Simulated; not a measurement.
# BSiH3O: results and run times by method

BSiH3O has 6 atoms, and is taken here as neutral and with spin multiplicity 1. A run at the CCSD(T)/def2-TZVPP level (146 basis functions) took 8.5 s, on 2 threads of an AMD EPYC 7B13 (Zen 3). Every run below took under ten seconds.

Neighbour distances: B–Si 1.77 Å, B–O 1.53 Å, O–H 0.97 Å, B–H 1.28 Å. Single points, run with an electronic-structure code. Settings: def2-TZVPP (146 functions). Each run used 2 threads of an AMD EPYC 7B13 (Zen 3).

| Method | Energy (hartree) | Correlation energy (hartree) | HOMO–LUMO gap (eV) | Wall time | Notes |
| --- | --- | --- | --- | --- | --- |
| PBE-D4 | −391.01649 | – | – | 1.0 s |  |
| r²SCAN-D4 | −391.19590 | – | – | 1.8 s |  |
| B3LYP-D4 | −391.31054 | – | – | 1.3 s |  |
| PBE0-D4 | −391.04334 | – | 3.42 | 1.3 s |  |
| ωB97M-V | −391.22082 | – | – | 3.5 s |  |
| CCSD(T) | −390.63584 | −0.51743 | – | 8.5 s | 7 frozen orbitals |

On like hardware and at like settings, r²SCAN-D4 took about 1.8 times as long as PBE-D4, ωB97M-V about 3.4 times and CCSD(T) about 8.4 times.

The CCSD(T) run was launched with `dft run in.yaml --threads 2 --pin off --events-out ev --progress --plain --max-ram 4352MiB`.

Times are wall-clock times, each measured once on a shared host, where other jobs can slow it. The times of the program are those of a development build of December 2026. Unless noted, its times include a search for a lower state from other starts. Results belong to these settings; their convergence is not shown here.
